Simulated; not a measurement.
The cost of calculations on HfH4Se2O2

HfH4Se2O2 (SMILES [OH][Hf]([OH])([SeH])[SeH]) has 9 atoms, and is taken here as neutral and with spin multiplicity 1. A run at the CCSD(T)/def2-TZVPP level (270 basis functions) took 7.0 s, on one NVIDIA H100 GPU and 2 threads of an AMD EPYC 7R13 (Zen 3). Every run below took under a minute.

Neighbour distances: Hf–Se 2.59 to 2.60 Å, Hf–O 1.90 Å, Se–H 1.47 Å, O–H 0.95 Å. Single points, computed with an electronic-structure code. Settings: core potential. Each run used 4 threads of an Arm Neoverse V2.

Method      Basis                       Energy (hartree)  Correlation energy (hartree)  HOMO–LUMO gap (eV)  Dipole (D)  Wall time  Notes
LDA         def2-TZVPP (270 functions)  −4996.25618       –                             3.83                –           1.7 s
BLYP-D4     def2-TZVPP (270 functions)  −5004.34061       –                             3.85                –           3.2 s
B97M-V      def2-TZVPP (270 functions)  −5003.38271       –                             4.43                –           13 s
r²SCAN-D4   def2-TZVPP (270 functions)  −5004.23280       –                             4.38                3.87        7.0 s      also forces
HSE06-D4    def2-TZVPP (270 functions)  −5003.56073       –                             5.06                –           6.0 s
PBE0-D4     def2-TZVPP (270 functions)  −5003.56296       –                             5.82                –           5.5 s
r²SCANh-D4  def2-TZVPP (270 functions)  −5004.19831       –                             5.08                –           8.5 s
PBE-QIDH    def2-TZVPP (270 functions)  −5002.82611       –                             –                   –           9.0 s      20 frozen orbitals
MP2         def2-TZVPP (270 functions)  −5000.90470       −1.35666                      –                   –           5.5 s      20 frozen orbitals
RPA@PBE     def2-TZVPP (270 functions)  −5001.49506       −2.03653                      –                   –           8.5 s      20 frozen orbitals
CCSD(T)     def2-SVP (144 functions)    −4999.86332       −1.12237                      –                   –           37 s       20 frozen orbitals

At the same numerical settings on the same kind of machine, PBE-QIDH/def2-TZVPP took about 5.3 times as long as LDA/def2-TZVPP, MP2/def2-TZVPP about 3.2 times and RPA@PBE/def2-TZVPP about 5.0 times. No ratio to LDA/def2-TZVPP is drawn for r²SCAN-D4/def2-TZVPP or CCSD(T)/def2-SVP, since the runs differ in settings.

Another geometry was used too. Neighbour distances: Hf–Se 2.59 Å, Hf–O 1.90 Å, Se–H 1.47 Å, O–H 0.95 Å. Single points, run with an electronic-structure code. Settings: core potential.

Method   Basis                       Energy (hartree)  Correlation energy (hartree)  HOMO–LUMO gap (eV)  Dipole (D)  Wall time  Hardware                                            Notes
PBE-D4   def2-TZVPP (270 functions)  −5003.44576       –                             3.92                3.37        6.0 s      2 threads, AMD EPYC 7R13 (Zen 3)                    also forces
MP2      def2-QZVPP (493 functions)  −5001.70319       −2.05186                      –                   –           4.9 s      1 × NVIDIA H100 + 2 threads, AMD EPYC 7R13 (Zen 3)  20 frozen orbitals
CCSD(T)  def2-TZVPP (270 functions)  −5000.96774       −1.41882                      –                   –           7.0 s      1 × NVIDIA H100 + 2 threads, AMD EPYC 7R13 (Zen 3)  20 frozen orbitals

No ratio to PBE-D4/def2-TZVPP is drawn for MP2/def2-QZVPP or CCSD(T)/def2-TZVPP, since the runs differ in hardware and settings.

The CCSD(T)/def2-TZVPP run was launched with:
    dft run in.yaml --threads 2 --pin off --events-out ev --progress --plain --max-ram 22528MiB --backend cuda --devices 0, --max-vram 18GiB

Times are wall-clock times, each measured once on a host shared with other jobs, which makes it rough. Other jobs may have used the GPU too. The times of the program are those of a development build of December 2026. Unless noted, its times include a search for a lower state from other starts. The results hold for the settings shown, and need not be converged.
